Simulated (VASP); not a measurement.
# How long does r²SCAN take for PmTe?

The system is a crystal of composition PmTe. A run at the r²SCAN level (2 atoms, 8×8×8 k mesh) took 15 min in VASP, with 1 MPI rank on an AMD EPYC (Zen 5).

Cell: 2 atoms, space group F-43m, edges of 5.151 Å, angles of 60°, 48.31 Å³ per atom. Single points with populations, computed with VASP 6.6.1. Settings: spin-polarised. Hardware for each run: 1 MPI rank on an AMD EPYC (Zen 5).
- PBE (plane waves to 600 eV with PAW (Pm, Te); 6×6×6 mesh): 1.9 min; no gap, pressure 0.3 GPa, net moment 5.00 μB
- r²SCAN (plane waves to 800 eV with PAW (Pm, Te); 8×8×8 mesh): 15 min; no gap, pressure 0.1 GPa, net moment 5.00 μB

No cost ratio is given, since the runs differ in settings. The time of r²SCAN includes a first step with PBE, which took 4.7 min.

Each step of the r²SCAN run was launched with `mpirun -np 1 vasp_std > vasp.out`.

Each time is the wall time of a single run on a shared host, where other jobs can slow it. Some runs may not have reached the lowest state. The results hold for the settings shown, and need not be converged.
